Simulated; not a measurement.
# The cost of calculations on B4N4

B4N4 has 8 atoms, and is taken here with a charge of +1 and with spin multiplicity 2. A run at the CCSD(T)/def2-SVP level (112 basis functions) took 32 s, on 4 threads of an Arm Neoverse V2, building on an earlier run. Every run below took under a minute.

Neighbour distances: N–N 1.77 Å, B–N 1.31 to 1.41 Å. Single points, computed with an electronic-structure code. Settings: unrestricted; no search from other starts; started from an earlier run. Each one ran with 4 threads of an Arm Neoverse V2.

| Method | Basis | Energy (hartree) | Correlation energy (hartree) | Wall time | Notes |
| --- | --- | --- | --- | --- | --- |
| LDA | def2-TZVP (248 functions) | −315.37293 | – | 2.1 s |  |
| PBE-D4 | def2-TZVP (248 functions) | −317.81258 | – | 4.6 s | also forces |
| r²SCAN-D4 | def2-TZVP (248 functions) | −318.02850 | – | 9.5 s |  |
| PBE0-D4 | def2-TZVP (248 functions) | −317.81334 | – | 9.0 s |  |
| ωB97M-V | def2-TZVP (248 functions) | −318.11270 | – | 22 s |  |
| ωB97X-V | def2-TZVP (248 functions) | −318.08900 | – | 33 s |  |
| MP2 | def2-TZVP (248 functions) | −317.39901 | −1.03024 | 6.5 s | 8 frozen orbitals |
| CCSD(T) | def2-SVP (112 functions) | −316.95270 | −0.93805 | 32 s | 8 frozen orbitals |

No ratio to PBE-D4/def2-TZVP is drawn for the higher levels, since the runs differ in settings. ⟨S²⟩ of the unrestricted determinant reaches 1.11, against 0.75 for a pure spin state. The T1 diagnostic reaches 0.048, so coupled cluster is less dependable here than usual.

The CCSD(T)/def2-SVP run was launched with `dft run in.yaml --threads 4 --pin off --events-out ev --progress --plain --max-ram 4787MiB`.

Times are wall-clock times, each measured once on a shared host, where other jobs can slow it. The program was a development build of December 2026, and later builds may differ in speed. Results belong to these settings; their convergence is not shown here.
